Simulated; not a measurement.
# How long does HSE06 take for CuSi128?

The system is a supercell of composition CuSi128 with a charge of +1 per cell. A run at the HSE06 level (129 atoms, 1×1×1 shifted k mesh) finished in 59 s, on one NVIDIA GB200 GPU and 8 threads of an Arm Neoverse V2.

Cell: 129 atoms, edges of 15.366 Å, angles of 60°, 19.89 Å³ per atom. Single point with forces, populations and analysis of states, run with an electronic-structure code. Settings: plane waves to 420 eV with PAW; a 1×1×1 shifted k mesh; no spin polarisation; symmetry off. HSE06 took 59 s on one NVIDIA GB200 GPU and 8 threads of an Arm Neoverse V2. Result: gap 1.21 eV, largest force 0.104 eV/Å.

Starting cell: 129 atoms, edges of 15.366 Å, angles of 60°, 19.89 Å³ per atom. Its atoms' positions may differ from those above. Relaxation of the atoms, computed with an electronic-structure code. Further output: populations. Settings: plane waves to 420 eV with PAW; a 1×1×1 shifted k mesh; no spin polarisation; symmetry off. PBEsol took 5.4 s on one NVIDIA GB200 GPU and 8 threads of an Arm Neoverse V2. Result: gap 0.46 eV.

The HSE06 run was launched with `dft run in.yaml --threads 8 --pin off --max-ram 118750MiB --runs-dir r --events-out ev --progress --plain --backend cuda --devices 0, --max-vram 170GiB`.

Times are wall-clock times, each measured once on a host shared with other jobs, which makes it rough. Other jobs may have used the GPU too. The program was a development build of December 2026, and later builds may differ in speed. Gaps lie between the cell's highest filled and lowest empty level on the k mesh. Results belong to these settings; their convergence is not shown here.
